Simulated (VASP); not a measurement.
# The cost of calculations on Cr3ZnN

The system is a crystal of composition Cr3ZnN. A run at the r²SCAN level (5 atoms, 5×5×5 k mesh) needed 2.1 min in VASP, with 1 MPI rank on an AMD EPYC 7R13 (Zen 3). Every run below took under five minutes.

Cell: 5 atoms, space group Pm-3m, edges of 3.888 Å, angles of 90°, 11.75 Å³ per atom. Single points with fields on a grid, run with VASP 6.6.1. Settings: a 5×5×5 k mesh; no spin polarisation. Hardware for each run: 1 MPI rank on an AMD EPYC 7R13 (Zen 3).
- PBEsol (plane waves to 600 eV with PAW (Cr_pv, N, Zn)): 18 s; no gap, pressure −19.4 GPa
- r²SCAN (plane waves to 660 eV with PAW (Cr_pv, N, Zn)): 2.1 min; no gap, pressure −16.0 GPa

No ratio is drawn from the two times, since the runs differ in settings. The time of r²SCAN includes a first step with PBE, which took 24 s. A busy host probably lengthened the run of PBEsol.

Each step of the r²SCAN run was launched with `mpirun -np 1 vasp_std > vasp.out`.

Times are wall-clock times, each measured once on a shared host, where other jobs can slow it. Results belong to these settings; their convergence is not shown here.
